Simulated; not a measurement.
# YS3 at 2 levels of theory: results, times and hardware

The system is a crystal of composition YS3. A relaxation of cell and atoms at the r²SCAN level (8 atoms, 8×10×4 k mesh) finished in 12 min, on 2 threads of an Intel Xeon at 2.5 GHz (Skylake/Cascade Lake).

Starting cell: 8 atoms, space group P2_1/m, edges of 5.409, 3.949 and 9.170 Å, angles of 90°, 105.9° and 90°, 23.55 Å³ per atom. Relaxation of cell and atoms, run with an electronic-structure code. Settings: plane waves to 500 eV with PAW; an 8×10×4 k mesh; no spin polarisation. r²SCAN took 12 min on 2 threads of an Intel Xeon at 2.5 GHz (Skylake/Cascade Lake). Result: relaxed volume 23.53 Å³/atom, no gap.

Starting cell: 8 atoms, edges of 5.365, 3.851 and 9.033 Å, angles of 90°, 106.9° and 90°, 22.32 Å³ per atom. Relaxation of cell and atoms, run with an electronic-structure code. Settings: plane waves to 420 eV with PAW; an 8×10×4 k mesh; no spin polarisation. PBEsol took 86 s on 2 threads of an Intel Xeon Platinum 8259CL (Cascade Lake). Result: relaxed volume 22.33 Å³/atom, no gap.

The r²SCAN run was launched with `dft run input.yaml --threads 2 --pin off --max-ram 5120MiB --backend cpu --events-out ev --progress --plain --runs-dir out`.

Each time is the wall time of a single run on a host shared with other jobs, which makes it rough. The program was a development build of December 2026, and later builds may differ in speed. Results belong to these settings; their convergence is not shown here.
